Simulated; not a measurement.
# The cost of calculations on CH5Cl2GaO

CH5Cl2GaO (SMILES [CH3][Ga-]([OH2+])([Cl])[Cl]) has 10 atoms, and is taken here as neutral and with spin multiplicity 3, which need not be its ground state. A run at the PBE0/def2-SVPD level (175 basis functions) needed 32 s, on 2 threads of an Arm Neoverse V1.

Neighbour distances include: Ga–Cl 2.19 Å, Ga–O 2.11 Å, Ga–C 1.94 Å, O–H 0.97 Å. Single point, computed with an electronic-structure code. Settings: def2-SVPD (175 functions); unrestricted. PBE0 took 32 s on 2 threads of an Arm Neoverse V1. Result: energy −2960.22654 hartree.

Another geometry was used too. Neighbour distances include: Ga–Cl 2.12 Å, Ga–O 2.30 Å, Ga–C 2.03 Å, O–H 0.96 Å. Single point, computed with an electronic-structure code. Settings: def2-SVP (121 functions); unrestricted; no search from other starts. r²SCAN-D4 took 6.3 s on 2 threads of an Arm Neoverse V1. Result: energy −2960.76267 hartree.

The PBE0/def2-SVPD run was launched with `dft run input.yaml --threads 2 --pin off --max-ram 5220MiB --events-out events.jsonl --progress --plain --runs-dir runs`.

Each time is the wall time of a single run on a host shared with other jobs, which makes it rough. The times of the program are those of a development build of December 2026. Unless noted, its times include a search for a lower state from other starts. Results belong to these settings; their convergence is not shown here.
